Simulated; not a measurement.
# What PBE and r²SCAN cost for Cu5SnO2

The system is a crystal of composition Cu5SnO2. A run at the r²SCAN level (8 atoms, 12×12×12 k mesh) took 2.3 min, on 1 thread of an Intel Xeon Platinum 8488C (Sapphire Rapids).

Cell: 8 atoms, space group I4/mmm, edges of 8.098 Å, angles of 153°, 153° and 38.5°, 13.61 Å³ per atom. Single points with forces and stress, computed with an electronic-structure code. Settings: a 12×12×12 k mesh; no spin polarisation. Hardware for each run: 1 thread of an Intel Xeon Platinum 8488C (Sapphire Rapids).

| Method | Basis | Gap (eV) | Pressure (GPa) | Largest force (eV/Å) | Wall time | Notes |
| --- | --- | --- | --- | --- | --- | --- |
| PBE | PAW, 420 eV | none | 0.0 | 0.001 | 5.2 min | also bands on a path, DOS, Bader charges, populations and fields on a grid |
| r²SCAN | PAW, 500 eV | none | −4.6 | 0.300 | 2.3 min |  |

No cost ratio is given, since the runs differ in settings.

The r²SCAN run was launched with `dft run input.yaml --threads 1 --pin off --max-ram 2560MiB --backend cpu --events-out ev --progress --plain --runs-dir out`.

Times are wall-clock times, each measured once on a host shared with other jobs, which makes it rough. The program was a development build of December 2026, and later builds may differ in speed. The results hold for the settings shown, and need not be converged.
